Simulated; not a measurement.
How long does r²SCAN take for CH3AlGaP?

CH3AlGaP has 7 atoms, and is taken here as neutral and with spin multiplicity 1. A run at the r²SCAN-D4/def2-SVP level (97 basis functions) needed 6.9 s, on 1 thread of an AMD EPYC (Zen 3).

Neighbour distances include: Ga–Al 2.77 Å, Ga–C 2.13 Å, Al–P 2.36 Å, C–P 1.70 Å. Single points, run with an electronic-structure code. Each one ran with 1 thread of an AMD EPYC (Zen 3).

Method     Basis                    Energy (hartree)  Wall time  Notes
r²SCAN-D4  def2-SVP (97 functions)  −2547.94032       6.9 s      no search from other starts
HF         STO-3G (44 functions)    −2515.80256       8.7 s

No ratio is drawn from the two times, since the runs differ in settings.

The r²SCAN-D4/def2-SVP run was launched with:
    dft run input.yaml --threads 1 --pin off --max-ram 2610MiB --events-out events.jsonl --progress --plain --runs-dir runs

Each time is the wall time of a single run on a shared host, where other jobs can slow it. The program was a development build of December 2026, and later builds may differ in speed. Unless noted, its times include a search for a lower state from other starts. Results belong to these settings; their convergence is not shown here.
